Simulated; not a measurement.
The cost of calculations on CH5F2NSi

CH5F2NSi (SMILES N[SiH2]C(F)F) has 10 atoms, and is taken here as neutral and with spin multiplicity 3, which need not be its ground state. A run at the ωB97X/cc-pVTZ-DK level (224 basis functions) finished in 32 s, on 4 threads of an AMD EPYC 7B13 (Zen 3). Every run below took under a minute.

Neighbour distances include: Si–N 1.71 Å, Si–C 1.92 Å, C–F 1.37 Å, Si–H 1.48 to 1.49 Å. Single points, computed with an electronic-structure code. Settings: unrestricted. Each one ran with 4 threads of an AMD EPYC 7B13 (Zen 3).

Method  Basis                       Energy (hartree)  Dipole (D)  Wall time  Notes
SVWN5   cc-pVTZ (224 functions)     −581.74568        1.32        3.9 s      also forces
ωB97X   cc-pVTZ-DK (224 functions)  −585.70032        –           32 s

No ratio is drawn from the two times, since the runs differ in settings.

The ωB97X/cc-pVTZ-DK run was launched with:
    dft run in.yaml --threads 4 --pin off --events-out ev --progress --plain --max-ram 10444MiB

Each time is the wall time of a single run on a shared host, where other jobs can slow it. The program was a development build of December 2026, and later builds may differ in speed. Unless noted, its times include a search for a lower state from other starts. Results belong to these settings; their convergence is not shown here.
